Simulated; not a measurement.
# C4H6Cl2S: results and run times by method

C4H6Cl2S (SMILES CC(=S)CC(Cl)Cl) has 13 atoms, and is taken here as neutral and with spin multiplicity 1. A run at the CCSD(T)/def2-SVP level (140 basis functions) finished in 25 s, on 4 threads of an Arm Neoverse V1.

Neighbour distances: C–Cl 1.79 to 1.80 Å, C–S 1.63 Å, C–C 1.50 to 1.52 Å, C–H 1.10 Å. Single points, computed with an electronic-structure code. Each one ran with 4 threads of an Arm Neoverse V1.

| Method | Basis | Energy (hartree) | Correlation energy (hartree) | Wall time | Notes |
| --- | --- | --- | --- | --- | --- |
| MP2 | def2-TZVPP (334 functions) | −1472.78953 | −1.22610 | 11 s | 19 frozen orbitals |
| CCSD(T) | def2-SVP (140 functions) | −1471.99804 | −1.06109 | 25 s | 19 frozen orbitals |

No cost ratio is given, since the runs differ in settings.

Another geometry was used too. Neighbour distances: C–Cl 1.78 Å, C–S 1.62 Å, C–C 1.49 to 1.52 Å, C–H 1.09 to 1.10 Å. Single point, computed with an electronic-structure code. Settings: def2-SVP (140 functions); no search from other starts. r²SCAN-D4 took 2.2 s on 4 threads of an Arm Neoverse V1. Result: energy −1473.90645 hartree.

The CCSD(T)/def2-SVP run was launched with `dft run input.yaml --threads 4 --pin off --max-ram 7830MiB --events-out events.jsonl --progress --plain --runs-dir runs`.

Each time is the wall time of a single run on a host shared with other jobs, which makes it rough. The program was a development build of December 2026, and later builds may differ in speed. Unless noted, its times include a search for a lower state from other starts. The results hold for the settings shown, and need not be converged.
